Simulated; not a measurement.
# The cost of calculations on BSi2H6OF3

BSi2H6OF3 (SMILES F[B-](F)(F)[O+]([SiH3])[SiH3]) has 13 atoms, and is taken here as neutral and with spin multiplicity 3, which need not be its ground state. A run at the PBE0/def2-SVPD level (208 basis functions) needed 67 s, on 2 threads of an Arm Neoverse V1. Every run below took under five minutes.

Neighbour distances: Si–O 1.73 Å, B–F 1.35 to 1.36 Å, B–O 1.68 Å, Si–H 1.48 to 1.49 Å. Single point, run with an electronic-structure code. Settings: def2-SVPD (208 functions); unrestricted. PBE0 took 67 s on 2 threads of an Arm Neoverse V1. Result: energy −981.07351 hartree.

Another geometry was used too. Neighbour distances: Si–O 1.69 Å, B–F 1.35 to 1.36 Å, B–O 1.60 Å, Si–H 1.45 to 1.46 Å. Single point, computed with an electronic-structure code. Settings: def2-SVP (136 functions); unrestricted; no search from other starts. r²SCAN-D4 took 9.0 s on 2 threads of an Arm Neoverse V1. Result: energy −981.46222 hartree.

The PBE0/def2-SVPD run was launched with `dft run input.yaml --threads 2 --pin off --max-ram 6090MiB --events-out events.jsonl --progress --plain --runs-dir runs`.

Each time is the wall time of a single run on a shared host, where other jobs can slow it. The program was a development build of December 2026, and later builds may differ in speed. Unless noted, its times include a search for a lower state from other starts. Results belong to these settings; their convergence is not shown here.
